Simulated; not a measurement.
# How long does r²SCAN take for CHCaFSi?

CHCaFSi has 5 atoms, and is taken here as neutral and with spin multiplicity 1. A run at the r²SCAN-D4/def2-SVP level (75 basis functions) finished in 1.7 s, on 2 threads of an Arm Neoverse V1. Every run below took under ten seconds.

Neighbour distances include: Ca–Si 2.77 Å, Ca–C 2.36 Å, Si–F 1.63 Å, Si–C 1.71 Å. Single points, computed with an electronic-structure code. Each run used 2 threads of an Arm Neoverse V1.

| Method | Basis | Energy (hartree) | Wall time | Notes |
| --- | --- | --- | --- | --- |
| r²SCAN-D4 | def2-SVP (75 functions) | −1105.07816 | 1.7 s | no search from other starts |
| HF | STO-3G (33 functions) | −1091.29721 | 0.16 s |  |

No ratio is drawn from the two times, since the runs differ in settings.

The r²SCAN-D4/def2-SVP run was launched with `dft run input.yaml --threads 2 --pin off --max-ram 4350MiB --events-out events.jsonl --progress --plain --runs-dir runs`.

Times are wall-clock times, each measured once on a host shared with other jobs, which makes it rough. The program was a development build of December 2026, and later builds may differ in speed. Unless noted, its times include a search for a lower state from other starts. Results belong to these settings; their convergence is not shown here.
